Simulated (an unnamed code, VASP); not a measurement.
The cost of calculations on SrBr2

The system is a sheet of composition SrBr2. A run at the HSE06 level (3 atoms, 6×6×1 k mesh) finished in 27 min in VASP, with 1 MPI rank on an AMD EPYC 7R13 (Zen 3).

Cell: 3 atoms, edges of 4.605, 4.605 and 30.206 Å, angles of 90°, 90° and 120°. Single point with forces, stress and fields on a grid, computed with VASP 6.6.1. Settings: plane waves to 400 eV with PAW (Br, Sr_sv); a 6×6×1 k mesh; no spin polarisation. HSE06 took 27 min with 1 MPI rank on an AMD EPYC 7R13 (Zen 3). Result: gap 6.20 eV, largest force 0.067 eV/Å.

The time of HSE06 includes a first step with PBE, which took 90 s.

The starting cell is the same as above. Relaxation of the atoms and part of the cell, run with the unnamed code. Further output: fields on a grid. Settings: plane waves to 420 eV with PAW; a 6×6×1 k mesh; no spin polarisation; PBE. Result: gap 5.03 eV.

Each step of the HSE06 run was launched with:
    mpirun -np 1 vasp_std > vasp.out

Each time is the wall time of a single run on a shared host, where other jobs can slow it. Gaps are read on the k mesh, which can miss the band edges. The results hold for the settings shown, and need not be converged.
